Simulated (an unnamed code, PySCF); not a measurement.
What r²SCAN cost for C4H10BNO2

C4H10BNO2 (SMILES CCOB(C)NC=O) has 18 atoms, and is taken here as neutral and with spin multiplicity 1.

Neighbour distances include: C–O 1.20 to 1.41 Å, C–N 1.36 Å, B–O 1.35 Å, C–C 1.52 Å. Single points, run with the unnamed code. Each run used 4 threads of an Arm Neoverse V1.

Method     Basis                     Energy (hartree)  Wall time  Notes
r²SCAN-D4  def2-SVP (162 functions)  −388.09723        2.1 s      no search from other starts
HF         STO-3G (50 functions)     −381.34914        0.22 s

No cost ratio is given, since the runs differ in settings.

Another geometry was used too. Neighbour distances include: C–O 1.20 to 1.41 Å, B–O 1.35 Å, C–N 1.36 Å, C–C 1.52 Å. NMR calculation with field gradients, run with PySCF 2.14.0 (with in-house routines). Settings: pcSseg-1 (186 functions); density fitting; PBE0. Result: mean C shielding 124.6 ppm, mean H shielding 28.84 ppm, HOMO–LUMO gap 7.37 eV.

The r²SCAN-D4/def2-SVP run was launched with:
    dft run input.yaml --threads 4 --pin off --max-ram 7830MiB --events-out events.jsonl --progress --plain --runs-dir runs

Times are wall-clock times, each measured once on a shared host, where other jobs can slow it. The unnamed code was a development build of December 2026, and later builds may differ in speed. Unless noted, its times include a search for a lower state from other starts. Results belong to these settings; their convergence is not shown here.
